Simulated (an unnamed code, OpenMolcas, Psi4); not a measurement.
# What PBE and CCSDT(Q) cost for CH4Si

CH4Si has 6 atoms, and is taken here as neutral and with spin multiplicity 3, which need not be its ground state. A run at the CCSDT(Q)/cc-pVTZ level (120 basis functions) took 68 s in the unnamed code, on one NVIDIA H100 GPU and 2 threads of an AMD EPYC 7R13 (Zen 3). Every run below took under five minutes.

Neighbour distances: Si–C 1.88 Å, Si–H 1.49 Å, C–H 1.09 Å. Single points, run with the unnamed code.

| Method | Basis | Energy (hartree) | Correlation energy (hartree) | Dipole (D) | Wall time | Hardware | Notes |
| --- | --- | --- | --- | --- | --- | --- | --- |
| PBE | cc-pVTZ (120 functions) | −329.71854 | – | – | 3.8 s | 1 × NVIDIA H100 + 2 threads, AMD EPYC 7R13 (Zen 3) | unrestricted |
| r²SCAN | cc-pVTZ (120 functions) | −329.88036 | – | 1.07 | 5.5 s | 1 × NVIDIA H100 + 2 threads, AMD EPYC 7R13 (Zen 3) | unrestricted; also forces |
| HF | cc-pVTZ (120 functions) | −329.08136 | – | – | 1.1 s | 1 thread, AMD EPYC 7R13 (Zen 3) | unrestricted |
| B3LYP | cc-pVTZ (120 functions) | −329.95290 | – | – | 8.5 s | 1 × NVIDIA H100 + 2 threads, AMD EPYC 7R13 (Zen 3) | unrestricted |
| HSE06 | cc-pVTZ (120 functions) | −329.74737 | – | – | 6.5 s | 1 × NVIDIA H100 + 2 threads, AMD EPYC 7R13 (Zen 3) | unrestricted |
| ωB97M-V | cc-pVTZ (120 functions) | −329.86853 | – | 0.98 | 9.5 s | 1 × NVIDIA H100 + 2 threads, AMD EPYC 7R13 (Zen 3) | unrestricted; also forces |
| B2PLYP | cc-pVTZ (120 functions) | −329.76404 | – | – | 7.5 s | 1 × NVIDIA H100 + 2 threads, AMD EPYC 7R13 (Zen 3) | 6 frozen orbitals; unrestricted |
| RPA@PBE | cc-pVTZ (120 functions) | −329.56486 | −0.50603 | – | 5.5 s | 1 × NVIDIA H100 + 2 threads, AMD EPYC 7R13 (Zen 3) | 6 frozen orbitals; unrestricted |
| SC-NEVPT2(10,10) | cc-pVDZ (52 functions) | −329.26669 | – | – | 9.5 s | 1 thread, AMD EPYC 7B13 (Zen 3) | frozen core; restricted open-shell |
| CCSD(T) | cc-pVTZ (120 functions) | −329.38898 | −0.30761 | – | 8.0 s | 1 × NVIDIA H100 + 2 threads, AMD EPYC 7R13 (Zen 3) | 6 frozen orbitals; unrestricted; also forces |
| CCSDT(Q) | cc-pVTZ (120 functions) | −329.39038 | −0.30901 | – | 68 s | 1 × NVIDIA H100 + 2 threads, AMD EPYC 7R13 (Zen 3) | 6 frozen orbitals; unrestricted |

No ratio to PBE/cc-pVTZ is drawn for the higher levels, because of different hardware or settings or searches for a lower state. CCSDT(Q)/cc-pVTZ lies 1.40 millihartree below CCSD(T)/cc-pVTZ.

Another geometry was used too. Neighbour distances: Si–C 1.89 Å, Si–H 1.53 Å, C–H 1.09 to 1.10 Å. Single points, run with Psi4 1.11. Settings: def2-TZVP (92 functions); unrestricted.

| Method | Energy (hartree) | Correlation energy (hartree) | Dipole (D) | Notes |
| --- | --- | --- | --- | --- |
| PBE | −329.70440 | – | 0.85 | also forces |
| r²SCAN | −329.86373 | – | 0.81 | also forces |
| HF | −329.06373 | – | 0.72 |  |
| PBE0 | −329.74115 | – | 0.79 | also forces |
| DSD-PBEP86 | −329.54362 | – | – | 6 frozen orbitals; density fitting for correlation |
| MP2 | −329.31748 | −0.25375 | – | 6 frozen orbitals |
| MP3 | −329.34581 | −0.28208 | – | 6 frozen orbitals |
| CCSD(T) | −329.36142 | −0.29769 | – | 6 frozen orbitals |

MP2 gives 85 % of the correlation energy of CCSD(T).

The geometry is the same as just above. Single points, computed with the unnamed code. Settings: unrestricted. Each run used 1 thread of an Arm Neoverse V2.

| Method | Basis | Energy (hartree) | Wall time | Notes |
| --- | --- | --- | --- | --- |
| BLYP | def2-TZVP (92 functions) | −329.88416 | 6.6 s |  |
| full CI | STO-3G (18 functions) | −325.32421 | 3.9 s | 6 frozen orbitals |

No cost ratio is given, since the runs differ in settings.

The geometry is the same as just above. Single points, run with OpenMolcas 26.06. Settings: def2-TZVP (92 functions). Each one ran with 1 thread of an AMD EPYC 7R43 (Zen 3).

| Method | Energy (hartree) | Dipole (D) | Notes |
| --- | --- | --- | --- |
| PBE | −329.70440 | 0.85 | unrestricted |
| r²SCAN | −329.86375 | 0.81 | unrestricted |
| HF | −329.06373 | 0.72 | unrestricted |
| PBE0 | −329.74115 | 0.79 | unrestricted |
| CCSD(T) | −329.36129 | – | 6 frozen orbitals; restricted open-shell |

The CCSDT(Q)/cc-pVTZ run was launched with `dft run in.yaml --threads 2 --pin off --events-out ev --progress --plain --max-ram 24576MiB --backend cuda --devices 0, --max-vram 18GiB`.

Times are wall-clock times, each measured once on a host shared with other jobs, which makes it rough. Other jobs may have used the GPU too. The times of the unnamed code are those of a development build of December 2026. Unless noted, its times include a search for a lower state from other starts. The results hold for the settings shown, and need not be converged.
